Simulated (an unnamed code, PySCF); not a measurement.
# WHO4 at 5 levels of theory: results, times and hardware

WHO4 has 6 atoms, and is taken here as neutral and with spin multiplicity 2. A run at the CCSD(T)/def2-SVPD level (135 basis functions) took 2.3 min in the unnamed code, on 4 threads of an Arm Neoverse V1, building on an earlier run.

Neighbour distances: W–O 1.76 to 1.96 Å, O–H 0.96 Å. Single points, computed with the unnamed code. Settings: unrestricted; no search from other starts; core potential; started from an earlier run. Each run used 4 threads of an Arm Neoverse V1.

| Method | Basis | Energy (hartree) | Correlation energy (hartree) | Wall time | Notes |
| --- | --- | --- | --- | --- | --- |
| PBE-D4 | def2-TZVPD (212 functions) | −368.61738 | – | 4.5 s |  |
| r²SCAN-D4 | def2-TZVPD (212 functions) | −368.75693 | – | 19 s |  |
| PBE0-D4 | def2-TZVPD (212 functions) | −368.50634 | – | 15 s |  |
| CCSD(T) | def2-SVPD (135 functions) | −367.40572 | −1.16763 | 2.3 min | 4 frozen orbitals |

No ratio to PBE-D4/def2-TZVPD is drawn for r²SCAN-D4/def2-TZVPD, PBE0-D4/def2-TZVPD or CCSD(T)/def2-SVPD, because of different settings or a start from an earlier run. ⟨S²⟩ of the unrestricted determinant reaches 1.11, against 0.75 for a pure spin state.

Another geometry was used too. Neighbour distances: W–O 1.72 to 2.04 Å, O–H 0.97 Å. Single point, run with PySCF 2.14.0. Settings: ANO-RCC-VDZP (129 functions); unrestricted; sfX2C; B2PLYP (34 frozen orbitals). Result: energy −16445.84394 hartree.

The CCSD(T)/def2-SVPD run was launched with `dft run in.yaml --threads 4 --pin off --events-out ev --progress --plain --max-ram 3916MiB`.

Times are wall-clock times, each measured once on a host shared with other jobs, which makes it rough. The unnamed code was a development build of December 2026, and later builds may differ in speed. The results hold for the settings shown, and need not be converged.
